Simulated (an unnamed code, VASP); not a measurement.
# The cost of calculations on MgPtBr4

The system is a crystal of composition MgPtBr4. A relaxation of cell and atoms at the r²SCAN+rVV10 level (6 atoms, 6×6×4 k mesh) took 37 min in VASP, with 1 MPI rank on an AMD EPYC (Zen 5).

Starting cell: 6 atoms, space group P4/mmm, edges of 4.665, 4.665 and 6.606 Å, angles of 90°, 23.96 Å³ per atom. Relaxation of cell and atoms, computed with VASP 6.6.1. Settings: plane waves to 660 eV with PAW (Br, Mg, Pt); a 6×6×4 k mesh; no spin polarisation. r²SCAN+rVV10 took 37 min with 1 MPI rank on an AMD EPYC (Zen 5). Result: relaxed volume 24.53 Å³/atom, no gap.

The time of r²SCAN+rVV10 includes a first relaxation with PBE, which took 6.2 min.

Starting cell: 6 atoms, space group P4/mmm, edges of 4.951, 4.951 and 7.125 Å, angles of 90°, 29.10 Å³ per atom. Relaxation of cell and atoms, computed with the unnamed code. Settings: plane waves to 420 eV with PAW; a 4×4×4 k mesh; no spin polarisation; PBEsol. Result: relaxed volume 23.96 Å³/atom, no gap.

Each step of the r²SCAN+rVV10 run was launched with `mpirun -np 1 vasp_std > vasp.out`.

Times are wall-clock times, each measured once on a host shared with other jobs, which makes it rough. Results belong to these settings; their convergence is not shown here.
